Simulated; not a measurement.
# Timings for Li3MnAs2: PBE and r²SCAN

The system is a crystal of composition Li3MnAs2. A run at the r²SCAN level (6 atoms, 8×8×6 k mesh) finished in 33 s, on 1 thread of an Intel Xeon at 2.8 GHz (Skylake/Cascade Lake).

Cell: 6 atoms, space group P-4m2, edges of 4.226, 4.226 and 6.018 Å, angles of 90°, 17.91 Å³ per atom. Single points with forces and stress, run with an electronic-structure code. Settings: an 8×8×6 k mesh; no spin polarisation. Each one ran with 1 thread of an Intel Xeon at 2.8 GHz (Skylake/Cascade Lake).
- PBE (plane waves to 420 eV with PAW): 14 s; no gap, pressure −5.6 GPa, largest force 1.032 eV/Å
- r²SCAN (plane waves to 500 eV with PAW): 33 s; no gap, pressure −6.2 GPa, largest force 1.100 eV/Å

No cost ratio is given, since the runs differ in settings. The forces show that the atoms are well away from equilibrium.

The r²SCAN run was launched with `dft run input.yaml --threads 1 --pin off --max-ram 2560MiB --backend cpu --events-out ev --progress --plain --runs-dir out`.

Times are wall-clock times, each measured once on a shared host, where other jobs can slow it. The program was a development build of December 2026, and later builds may differ in speed. The results hold for the settings shown, and need not be converged.
